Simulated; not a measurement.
# Tl2In3GaAs6: results and run times by method

The system is a crystal of composition Tl2In3GaAs6. A relaxation of cell and atoms at the r²SCAN level (12 atoms, 6×6×6 k mesh) took 6.5 min, on 2 threads of an AMD EPYC 9R45 (Zen 5).

Starting cell: 12 atoms, space group Cm, edges of 7.458 Å, angles of 80.4°, 70.5° and 60°, 28.23 Å³ per atom. Relaxation of cell and atoms, computed with an electronic-structure code. Settings: plane waves to 500 eV with PAW; a 6×6×6 k mesh; no spin polarisation. r²SCAN took 6.5 min on 2 threads of an AMD EPYC 9R45 (Zen 5). Result: relaxed volume 28.15 Å³/atom, no gap.

Starting cell: 12 atoms, space group Cm, edges of 7.427, 7.427 and 7.434 Å, angles of 80.4°, 70.5° and 60°, 27.91 Å³ per atom. Relaxation of cell and atoms, computed with an electronic-structure code. Settings: plane waves to 420 eV with PAW; a 6×6×6 k mesh; no spin polarisation. PBEsol took 14 min on 2 threads of an Arm Neoverse V1. Result: relaxed volume 27.83 Å³/atom, no gap.

The r²SCAN run was launched with `dft run input.yaml --threads 2 --pin off --max-ram 5120MiB --backend cpu --events-out ev --progress --plain --runs-dir out`.

Times are wall-clock times, each measured once on a shared host, where other jobs can slow it. The times of the program are those of a development build of December 2026. The results hold for the settings shown, and need not be converged.
